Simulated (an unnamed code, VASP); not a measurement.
# What PBE and r²SCAN cost for InBiS3

The system is a crystal of composition InBiS3. A relaxation of cell and atoms at the r²SCAN+rVV10 level (5 atoms, 4×4×4 k mesh) took 49 min in VASP, with 1 MPI rank on an AMD EPYC (Zen 5).

Starting cell: 5 atoms, space group R3m, edges of 5.809 Å, angles of 79.6°, 37.49 Å³ per atom. Relaxation of cell and atoms, computed with VASP 6.6.1. Settings: plane waves to 550 eV with PAW (Bi_d, In_d, S); a 4×4×4 k mesh; no spin polarisation. r²SCAN+rVV10 took 49 min with 1 MPI rank on an AMD EPYC (Zen 5). Result: relaxed volume 37.71 Å³/atom, gap 0.80 eV.

The time of r²SCAN+rVV10 includes a first relaxation with PBE, which took 20 min.

Starting cell: 5 atoms, space group R3m, edges of 5.268 Å, angles of 86.2°, 29.05 Å³ per atom. Relaxation of cell and atoms, computed with the unnamed code. Settings: plane waves to 420 eV with PAW; a 6×6×6 k mesh; no spin polarisation; PBE. Result: relaxed volume 29.28 Å³/atom, no gap.

Each step of the r²SCAN+rVV10 run was launched with `mpirun -np 1 vasp_std > vasp.out`.

Each time is the wall time of a single run on a shared host, where other jobs can slow it. Gaps are read on the k mesh, which can miss the band edges. The results hold for the settings shown, and need not be converged.
